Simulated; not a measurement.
# Timings for AlSiPH5: HF and r²SCAN

AlSiPH5 (SMILES [SiH2+][AlH][PH2]) has 8 atoms, and is taken here with a charge of +1 and with spin multiplicity 1. A run at the r²SCAN-D4/def2-SVP level (79 basis functions) took 3.3 s, on 1 thread of an Intel Xeon at 2.5 GHz (Skylake/Cascade Lake). Every run below took under ten seconds.

Neighbour distances include: Al–P 2.28 Å, Al–Si 2.50 Å, P–H 1.43 Å, Si–H 1.49 Å. Single points, computed with an electronic-structure code. Each one ran with 1 thread of an Intel Xeon at 2.5 GHz (Skylake/Cascade Lake).
- r²SCAN-D4 (def2-SVP, 79 functions; no search from other starts): 3.3 s; energy −875.58614 hartree, HOMO–LUMO gap 2.66 eV
- HF (STO-3G, 32 functions): 0.45 s; energy −864.22919 hartree

No ratio is drawn from the two times, since the runs differ in settings.

The r²SCAN-D4/def2-SVP run was launched with `dft run input.yaml --threads 1 --pin off --max-ram 2610MiB --events-out events.jsonl --progress --plain --runs-dir runs`.

Each time is the wall time of a single run on a host shared with other jobs, which makes it rough. The times of the program are those of a development build of December 2026. Unless noted, its times include a search for a lower state from other starts. Results belong to these settings; their convergence is not shown here.
